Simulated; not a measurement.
# The cost of calculations on Ge2Si2H

Ge2Si2H (SMILES [H].[Si]1[Ge]2[Si][Ge]12) has 5 atoms, and is taken here as neutral and with spin multiplicity 2. A run at the r²SCAN-D4/def2-SVP level (105 basis functions) took 4.5 s, on 2 threads of an Intel Xeon 6975P-C (Granite Rapids).

Neighbour distances: Ge–Ge 2.80 Å, Ge–Si 2.42 to 2.47 Å. No bond of normal length joins Ge2Si2 and H, which come within 2.04 Å. Single points, run with an electronic-structure code. Settings: unrestricted. Each run used 2 threads of an Intel Xeon 6975P-C (Granite Rapids).

| Method | Basis | Energy (hartree) | Wall time | Notes |
| --- | --- | --- | --- | --- |
| r²SCAN-D4 | def2-SVP (105 functions) | −4732.72495 | 4.5 s | no search from other starts |
| HF | STO-3G (55 functions) | −4675.07114 | 3.9 s |  |

No cost ratio is given, since the runs differ in settings. ⟨S²⟩ of the unrestricted determinant reaches 1.25, against 0.75 for a pure spin state.

The r²SCAN-D4/def2-SVP run was launched with `dft run input.yaml --threads 2 --pin off --max-ram 4350MiB --events-out events.jsonl --progress --plain --runs-dir runs`.

Times are wall-clock times, each measured once on a host shared with other jobs, which makes it rough. The times of the program are those of a development build of December 2026. Unless noted, its times include a search for a lower state from other starts. The results hold for the settings shown, and need not be converged.
